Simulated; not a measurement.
# How long does CCSD(T) take for CH3FO2SW?

CH3FO2SW has 9 atoms, and is taken here with a charge of +1 and with spin multiplicity 2. A run at the CCSD(T)/def2-TZVPP level (264 basis functions) took 46 s, on one NVIDIA H100 GPU and 2 threads of an AMD EPYC 7R13 (Zen 3). Every run below took under five minutes.

Neighbour distances include: W–S 2.13 Å, W–F 1.86 Å, W–O 1.70 to 1.84 Å, C–O 1.41 Å. Single points, computed with an electronic-structure code. Settings: unrestricted; core potential.

| Method | Basis | Energy (hartree) | Correlation energy (hartree) | Wall time | Hardware | Notes |
| --- | --- | --- | --- | --- | --- | --- |
| PBE-D4 | def2-TZVPP (264 functions) | −755.08478 | – | 17 s | 2 threads, AMD EPYC 7R13 (Zen 3) |  |
| r²SCAN-D4 | def2-TZVPP (264 functions) | −755.37489 | – | 29 s | 2 threads, AMD EPYC 7R13 (Zen 3) |  |
| B3LYP-D4 | def2-TZVPP (264 functions) | −755.53588 | – | 19 s | 2 threads, AMD EPYC 7R13 (Zen 3) |  |
| PBE0-D4 | def2-TZVPP (264 functions) | −755.03187 | – | 20 s | 2 threads, AMD EPYC 7R13 (Zen 3) |  |
| ωB97M-V | def2-TZVPP (264 functions) | −755.26951 | – | 1.7 min | 2 threads, AMD EPYC 7R13 (Zen 3) |  |
| B2PLYP | def2-TZVPP (264 functions) | −755.06683 | – | 58 s | 2 threads, AMD EPYC 7R13 (Zen 3) | 9 frozen orbitals |
| MP2 | def2-QZVPP (469 functions) | −754.35044 | −1.64552 | 26 s | 1 × NVIDIA H100 + 2 threads, AMD EPYC 7R13 (Zen 3) | 9 frozen orbitals |
| CCSD(T) | def2-TZVPP (264 functions) | −754.26208 | −1.58351 | 46 s | 1 × NVIDIA H100 + 2 threads, AMD EPYC 7R13 (Zen 3) | 9 frozen orbitals |

No ratio to PBE-D4/def2-TZVPP is drawn for the higher levels, because of different hardware or settings or searches for a lower state. ⟨S²⟩ of the unrestricted determinant reaches 1.06, against 0.75 for a pure spin state.

The CCSD(T)/def2-TZVPP run was launched with `dft run in.yaml --threads 2 --pin off --events-out ev --progress --plain --max-ram 32768MiB --backend cuda --devices 0, --max-vram 18GiB`.

Each time is the wall time of a single run on a host shared with other jobs, which makes it rough. Other jobs may have used the GPU too. The times of the program are those of a development build of December 2026. Unless noted, its times include a search for a lower state from other starts. The results hold for the settings shown, and need not be converged.
